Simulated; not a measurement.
The cost of calculations on MgBO2Br

MgBO2Br has 5 atoms, and is taken here as neutral and with spin multiplicity 1. A run at the CCSD(T)/def2-SVP level (92 basis functions) needed 8.7 s, on 1 thread of an Intel Xeon 6975P-C (Granite Rapids).

Neighbour distances: Mg–Br 2.34 Å, Mg–O 2.15 Å, Mg–B 2.12 Å, B–O 1.26 Å. Single points, run with an electronic-structure code. Hardware for each run: 1 thread of an Intel Xeon 6975P-C (Granite Rapids).

Method   Basis                       Energy (hartree)  Correlation energy (hartree)  HOMO–LUMO gap (eV)  Dipole (D)  Wall time  Notes
PBE0     def2-TZVPD (209 functions)  −2949.22260       –                             6.08                1.81        8.7 s      also forces
MP2      def2-TZVPP (173 functions)  −2947.75104       −1.01701                      –                   –           3.9 s      13 frozen orbitals
CCSD(T)  def2-SVP (92 functions)     −2946.86320       −0.72714                      –                   –           8.7 s      13 frozen orbitals

No ratio to PBE0/def2-TZVPD is drawn for MP2/def2-TZVPP or CCSD(T)/def2-SVP, since the runs differ in settings.

Another geometry was used too. Neighbour distances: Mg–Br 2.27 Å, Mg–O 2.06 to 2.08 Å, Mg–B 2.04 Å, B–O 1.25 Å. Single point, computed with an electronic-structure code. Settings: def2-SVP (92 functions); no search from other starts. r²SCAN-D4 took 1.7 s on 1 thread of an Intel Xeon 6975P-C (Granite Rapids). Result: energy −2949.10895 hartree.

The CCSD(T)/def2-SVP run was launched with:
    dft run input.yaml --threads 1 --pin off --max-ram 2610MiB --events-out events.jsonl --progress --plain --runs-dir runs

Each time is the wall time of a single run on a shared host, where other jobs can slow it. The times of the program are those of a development build of December 2026. Unless noted, its times include a search for a lower state from other starts. The results hold for the settings shown, and need not be converged.
